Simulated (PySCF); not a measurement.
# How long does B3LYP take for ZnBr4?

ZnBr4 (SMILES [Br][Zn-2]([Br])([Br])[Br]) has 5 atoms, and is taken here with a charge of −2 and with spin multiplicity 1. An NMR calculation at the B3LYP/pcSseg-1 level (209 basis functions) finished in 37 s in PySCF, on 1 thread of an Arm Neoverse V1.

Neighbour distances: Zn–Br 2.47 to 2.48 Å. NMR calculations, computed with PySCF 2.14.0 (with in-house routines). Settings: pcSseg-1 (209 functions); density fitting. Hardware for each run: 1 thread of an Arm Neoverse V1.

| Method | HOMO–LUMO gap (eV) | Wall time |
| --- | --- | --- |
| B97-D | 5.35 | 37 s |
| PBE | 5.33 | 39 s |
| B3LYP | 7.00 | 37 s |
| PBE0 | 7.58 | 37 s |
| mPW1PW91 | 7.57 | 37 s |

At the same numerical settings on the same kind of machine, PBE0 took about as long as PBE.

Times are wall-clock times, each measured once on a shared host, where other jobs can slow it. The results hold for the settings shown, and need not be converged.
